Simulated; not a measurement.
How long does CCSD(T) take for C2H5NSi?

C2H5NSi (SMILES C=C=N[SiH3]) has 9 atoms, and is taken here as neutral and with spin multiplicity 1. A run at the CCSD(T)/def2-TZVPP level (205 basis functions) needed 72 s, on 2 threads of an Arm Neoverse V1. Every run below took under five minutes.

Neighbour distances include: Si–N 1.74 Å, C–N 1.21 Å, C–C 1.31 Å, Si–H 1.48 to 1.49 Å. Single points, run with an electronic-structure code. Settings: def2-TZVPP (205 functions). Each run used 2 threads of an Arm Neoverse V1.

Method     Energy (hartree)  Correlation energy (hartree)  HOMO–LUMO gap (eV)  Wall time  Notes
PBE-D4     −423.17536        –                             –                   2.3 s
r²SCAN-D4  −423.38868        –                             –                   4.2 s
B3LYP-D4   −423.53275        –                             –                   2.8 s
PBE0-D4    −423.21045        –                             5.97                3.0 s
ωB97M-V    −423.41113        –                             –                   9.5 s
CCSD(T)    −422.76153        −0.69476                      –                   72 s       8 frozen orbitals

At the same numerical settings on the same kind of machine, r²SCAN-D4 took about 1.8 times as long as PBE-D4, ωB97M-V about 4.1 times and CCSD(T) about 31 times.

The CCSD(T) run was launched with:
    dft run in.yaml --threads 2 --pin off --events-out ev --progress --plain --max-ram 4352MiB

Each time is the wall time of a single run on a host shared with other jobs, which makes it rough. The program was a development build of December 2026, and later builds may differ in speed. Unless noted, its times include a search for a lower state from other starts. Results belong to these settings; their convergence is not shown here.
